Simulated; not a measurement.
Na2CaMgP2O8 at 2 levels of theory: results, times and hardware

The system is a periodic cell of composition Na2CaMgP2O8. A run at the r²SCAN level (56 atoms, 3×5×2 k mesh) finished in 79 s, on 4 threads of an AMD EPYC 7R43 (Zen 3). Every run below took under five minutes.

Cell: 56 atoms, space group P2_1/c, edges of 9.120, 5.198 and 13.370 Å, angles of 90°, 90.8° and 90°, 11.32 Å³ per atom. Single points with forces, stress, populations and field gradients, computed with an electronic-structure code. Settings: a 3×5×2 k mesh; no spin polarisation. Each one ran with 4 threads of an AMD EPYC 7R43 (Zen 3).

Method  Basis        Gap (eV)  Pressure (GPa)  Largest force (eV/Å)  Wall time  Notes
PBE     PAW, 420 eV  5.36      3.2             0.019                 50 s
r²SCAN  PAW, 500 eV  6.07      −2.2            0.572                 79 s       also fields on a grid

No cost ratio is given, since the runs differ in settings.

The r²SCAN run was launched with:
    dft run input.yaml --threads 4 --pin off --max-ram 8192MiB --backend cpu --events-out ev --progress --plain --runs-dir out

Times are wall-clock times, each measured once on a shared host, where other jobs can slow it. The program was a development build of December 2026, and later builds may differ in speed. Gaps are read on the k mesh, which can miss the band edges. The results hold for the settings shown, and need not be converged.
